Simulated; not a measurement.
# MgBH2S at 2 levels of theory: results, times and hardware

MgBH2S (SMILES [MgH2-][B+][S]) has 5 atoms, and is taken here as neutral and with spin multiplicity 2. A run at the r²SCAN-D4/def2-SVP level (60 basis functions) took 1.9 s, on 1 thread of an Intel Xeon Platinum 8488C (Sapphire Rapids). Every run below took under ten seconds.

Neighbour distances: B–S 1.60 Å, Mg–B 2.21 Å, Mg–H 1.67 to 1.74 Å. Single points, run with an electronic-structure code. Settings: unrestricted. Each one ran with 1 thread of an Intel Xeon Platinum 8488C (Sapphire Rapids).

| Method | Basis | Energy (hartree) | Wall time | Notes |
| --- | --- | --- | --- | --- |
| r²SCAN-D4 | def2-SVP (60 functions) | −623.92444 | 1.9 s | no search from other starts |
| HF | STO-3G (25 functions) | −615.66628 | 0.32 s |  |

No ratio is drawn from the two times, since the runs differ in settings. ⟨S²⟩ of the unrestricted determinant reaches 1.07, against 0.75 for a pure spin state.

The r²SCAN-D4/def2-SVP run was launched with `dft run input.yaml --threads 1 --pin off --max-ram 2610MiB --events-out events.jsonl --progress --plain --runs-dir runs`.

Times are wall-clock times, each measured once on a host shared with other jobs, which makes it rough. The program was a development build of December 2026, and later builds may differ in speed. Unless noted, its times include a search for a lower state from other starts. Results belong to these settings; their convergence is not shown here.
